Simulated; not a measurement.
# How long does r²SCAN take for CH7LiOSi2?

CH7LiOSi2 has 12 atoms, and is taken here as neutral and with spin multiplicity 1. A run at the r²SCAN-D4/def2-SVP level (108 basis functions) finished in 2.1 s, on 2 threads of an Intel Xeon at 2.7 GHz.

Neighbour distances include: Si–O 1.61 to 1.78 Å, Si–C 1.92 Å, Li–Si 2.42 Å, Li–O 2.15 Å. Single points, run with an electronic-structure code. Each run used 2 threads of an Intel Xeon at 2.7 GHz.

| Method | Basis | Energy (hartree) | Wall time | Notes |
| --- | --- | --- | --- | --- |
| r²SCAN-D4 | def2-SVP (108 functions) | −703.70875 | 2.1 s | no search from other starts |
| HF | STO-3G (40 functions) | −693.93828 | 0.37 s |  |

No cost ratio is given, since the runs differ in settings.

The r²SCAN-D4/def2-SVP run was launched with `dft run input.yaml --threads 2 --pin off --max-ram 4350MiB --events-out events.jsonl --progress --plain --runs-dir runs`.

Each time is the wall time of a single run on a shared host, where other jobs can slow it. The times of the program are those of a development build of December 2026. Unless noted, its times include a search for a lower state from other starts. Results belong to these settings; their convergence is not shown here.
